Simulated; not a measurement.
# How long does CCSD(T) take for CH8GeOSSi?

CH8GeOSSi (SMILES CO[SiH](S)[GeH3]) has 13 atoms, and is taken here as neutral and with spin multiplicity 1. A run at the CCSD(T)/def2-SVP level (136 basis functions) needed 17 s, on 2 threads of an Intel Xeon 6975P-C (Granite Rapids). Every run below took under a minute.

Neighbour distances include: Ge–Si 2.38 Å, Si–S 2.17 Å, Si–O 1.67 Å, C–O 1.41 Å. Single points, computed with an electronic-structure code. Each one ran with 2 threads of an Intel Xeon 6975P-C (Granite Rapids).
- MP2 (def2-TZVPP, 306 functions; 21 frozen orbitals): 12 s; energy −2880.33154 hartree, correlation energy −0.97593 hartree
- CCSD(T) (def2-SVP, 136 functions; 21 frozen orbitals): 17 s; energy −2879.57939 hartree, correlation energy −0.87270 hartree

No ratio is drawn from the two times, since the runs differ in settings.

Another geometry was used too. Neighbour distances include: Ge–Si 2.32 Å, Si–S 2.16 Å, Si–O 1.61 Å, C–O 1.40 Å. Single point, run with an electronic-structure code. Settings: def2-SVP (136 functions); no search from other starts. r²SCAN-D4 took 2.2 s on 2 threads of an Intel Xeon 6975P-C (Granite Rapids). Result: energy −2882.18801 hartree, HOMO–LUMO gap 5.50 eV.

The CCSD(T)/def2-SVP run was launched with `dft run input.yaml --threads 2 --pin off --max-ram 5220MiB --events-out events.jsonl --progress --plain --runs-dir runs`.

Each time is the wall time of a single run on a shared host, where other jobs can slow it. The program was a development build of December 2026, and later builds may differ in speed. Unless noted, its times include a search for a lower state from other starts. Results belong to these settings; their convergence is not shown here.
